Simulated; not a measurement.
# The cost of calculations on Be6

Be6 has 6 atoms, and is taken here as neutral and with spin multiplicity 3, which need not be its ground state. A run at the PBE0/def2-TZVP level (114 basis functions) needed 4.2 s, on 4 threads of an Arm Neoverse V1.

Neighbour distances: Be–Be 1.97 to 2.22 Å. Single points, run with an electronic-structure code. Settings: def2-TZVP (114 functions); unrestricted; no search from other starts. Each run used 4 threads of an Arm Neoverse V1.
- PBE (started from an earlier run): 1.9 s; energy −88.08438 hartree
- r²SCAN (started from an earlier run): 9.0 s; energy −88.20834 hartree
- PBE0: 4.2 s; energy −88.10600 hartree

No ratio to PBE is drawn for r²SCAN or PBE0, because of different settings or a start from an earlier run.

The PBE0 run was launched with `dft run in.yaml --threads 4 --pin off --events-out ev --progress --plain --max-ram 3916MiB`.

Each time is the wall time of a single run on a shared host, where other jobs can slow it. The times of the program are those of a development build of December 2026. Results belong to these settings; their convergence is not shown here.
